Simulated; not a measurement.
# What PBE and r²SCAN cost for AgIn2

The system is a crystal of composition AgIn2. A run at the r²SCAN level (3 atoms, 12×12×6 k mesh) needed 40 s, on 1 thread of an Intel Xeon at 2.5 GHz (Skylake/Cascade Lake). Every run below took under a minute.

Starting cell: 3 atoms, space group P-3m1, edges of 3.506, 3.506 and 6.737 Å, angles of 90°, 90° and 120°, 23.91 Å³ per atom. Relaxation of cell and atoms, computed with an electronic-structure code. Settings: plane waves to 420 eV with PAW; a 6×6×3 k mesh; no spin polarisation. PBE took 29 s on 1 thread of an Intel Xeon at 2.5 GHz (Skylake/Cascade Lake). Result: relaxed volume 23.24 Å³/atom, no gap.

Another cell: 3 atoms, space group P-3m1, edges of 3.456, 3.456 and 6.820 Å, angles of 90°, 90° and 120°, 23.51 Å³ per atom. Single point with forces and stress, run with an electronic-structure code. Settings: plane waves to 500 eV with PAW; a 12×12×6 k mesh; no spin polarisation. r²SCAN took 40 s on 1 thread of an Intel Xeon at 2.5 GHz (Skylake/Cascade Lake). Result: no gap, pressure −2.2 GPa, largest force 0.026 eV/Å.

The r²SCAN run was launched with `dft run input.yaml --threads 1 --pin off --max-ram 2560MiB --backend cpu --events-out ev --progress --plain --runs-dir out`.

Each time is the wall time of a single run on a shared host, where other jobs can slow it. The program was a development build of December 2026, and later builds may differ in speed. The results hold for the settings shown, and need not be converged.
